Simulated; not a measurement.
# NiSb3 at 2 levels of theory: results, times and hardware

The system is a crystal of composition NiSb3. A run at the r²SCAN level (4 atoms, 10×10×10 k mesh) needed 34 s, on 1 thread of an Arm Neoverse V1. Every run below took under a minute.

Cell: 4 atoms, space group Pm-3m, edges of 4.523 Å, angles of 90°, 23.13 Å³ per atom. Single points with forces and stress, computed with an electronic-structure code. Settings: a 10×10×10 k mesh. Each run used 1 thread of an Arm Neoverse V1.

| Method | Basis | Gap (eV) | Pressure (GPa) | Wall time | Notes |
| --- | --- | --- | --- | --- | --- |
| PBE | PAW, 420 eV | none | 0.0 | 48 s | spin-polarised; also populations |
| r²SCAN | PAW, 500 eV | none | −1.1 | 34 s | no spin polarisation |

No ratio is drawn from the two times, since the runs differ in settings.

The r²SCAN run was launched with `dft run input.yaml --threads 1 --pin off --max-ram 2560MiB --backend cpu --events-out ev --progress --plain --runs-dir out`.

Times are wall-clock times, each measured once on a shared host, where other jobs can slow it. The program was a development build of December 2026, and later builds may differ in speed. Some runs may not have reached the lowest state. The results hold for the settings shown, and need not be converged.
